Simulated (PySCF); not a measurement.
# Timings for C28H28B: PBE, B3LYP and more

C28H28B (SMILES Cc1ccc([B-](c2ccc(C)cc2)(c2ccc(C)cc2)c2ccc(C)cc2)cc1) has 57 atoms, and is taken here with a charge of −1 and with spin multiplicity 1. A run at the B3LYP/def2-TZVP level (1067 basis functions) finished in 11 min in PySCF, on 8 threads of an Intel Xeon Platinum 8488C (Sapphire Rapids).

Neighbour distances: C–C 1.40 to 1.51 Å, B–C 1.64 Å, C–H 1.09 to 1.11 Å. Single points, run with PySCF 2.14.0. Settings: def2-TZVP (1067 functions); density fitting with def2-universal-jkfit. Each one ran with 8 threads of an Intel Xeon Platinum 8488C (Sapphire Rapids).

| Method | Energy (hartree) | HOMO–LUMO gap (eV) | Wall time |
| --- | --- | --- | --- |
| PBE | −1107.69542 | 3.93 | 10 min |
| HF | −1101.71880 | 10.78 | 3.5 min |
| B3LYP | −1109.19225 | 5.34 | 11 min |
| PBE0 | −1107.82453 | 5.70 | 10 min |

On like hardware and at like settings, PBE0 took about as long as PBE. No ratio to PBE is drawn for B3LYP, because of possibly different loads on the hosts.

The B3LYP run was launched with `OMP_NUM_THREADS=8 python calc.py`.

Times are wall-clock times, each measured once on a host shared with other jobs, which makes it rough. Results belong to these settings; their convergence is not shown here.
